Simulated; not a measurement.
# C5H7NO at 2 levels of theory: results, times and hardware

C5H7NO (SMILES NC1C=CC=C1O) has 14 atoms, and is taken here as neutral and with spin multiplicity 1. A run at the r²SCAN-D4/def2-SVP level (133 basis functions) took 4.8 s, on 2 threads of an Intel Xeon at 2.5 GHz (Skylake/Cascade Lake).

Neighbour distances include: C–O 1.36 Å, C–N 1.46 Å, C–C 1.34 to 1.52 Å, O–H 0.97 Å. Single points, computed with an electronic-structure code. Hardware for each run: 2 threads of an Intel Xeon at 2.5 GHz (Skylake/Cascade Lake).

| Method | Basis | Energy (hartree) | HOMO–LUMO gap (eV) | Wall time | Notes |
| --- | --- | --- | --- | --- | --- |
| r²SCAN-D4 | def2-SVP (133 functions) | −324.24302 | 3.55 | 4.8 s | no search from other starts |
| HF | STO-3G (42 functions) | −318.59894 | – | 0.90 s |  |

No ratio is drawn from the two times, since the runs differ in settings.

The r²SCAN-D4/def2-SVP run was launched with `dft run input.yaml --threads 2 --pin off --max-ram 5220MiB --events-out events.jsonl --progress --plain --runs-dir runs`.

Times are wall-clock times, each measured once on a host shared with other jobs, which makes it rough. The times of the program are those of a development build of December 2026. Unless noted, its times include a search for a lower state from other starts. The results hold for the settings shown, and need not be converged.
